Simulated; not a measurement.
# WHOCl3F2: results and run times by method

WHOCl3F2 (SMILES [OH][W]([F])([F])([Cl])([Cl])[Cl]) has 8 atoms, and is taken here as neutral and with spin multiplicity 3, which need not be its ground state. A run at the CCSD(T)/def2-SVP level (133 basis functions) needed 2.4 min, on 2 threads of an Intel Xeon 6975P-C (Granite Rapids). Every run below took under five minutes.

Neighbour distances: W–Cl 2.28 to 2.52 Å, W–F 1.87 Å, W–O 1.83 Å, O–H 0.96 Å. Single points, computed with an electronic-structure code. Settings: unrestricted; core potential. Each one ran with 2 threads of an Intel Xeon 6975P-C (Granite Rapids).

| Method | Basis | Energy (hartree) | Correlation energy (hartree) | Wall time | Notes |
| --- | --- | --- | --- | --- | --- |
| MP2 | def2-TZVPP (289 functions) | −1721.30430 | −1.77271 | 61 s | 18 frozen orbitals |
| CCSD(T) | def2-SVP (133 functions) | −1720.01994 | −1.34576 | 2.4 min | 18 frozen orbitals |

No cost ratio is given, since the runs differ in settings.

Another geometry was used too. Neighbour distances: W–Cl 2.30 to 2.31 Å, W–F 1.85 to 1.86 Å, W–O 1.82 Å, O–H 0.96 Å. Single point, run with an electronic-structure code. Settings: def2-SVPD (193 functions); unrestricted; core potential. PBE0 took 17 s on 2 threads of an Intel Xeon 6975P-C (Granite Rapids). Result: energy −1722.01166 hartree.

The CCSD(T)/def2-SVP run was launched with `dft run input.yaml --threads 2 --pin off --max-ram 6090MiB --events-out events.jsonl --progress --plain --runs-dir runs`.

Times are wall-clock times, each measured once on a host shared with other jobs, which makes it rough. The program was a development build of December 2026, and later builds may differ in speed. Unless noted, its times include a search for a lower state from other starts. The results hold for the settings shown, and need not be converged.
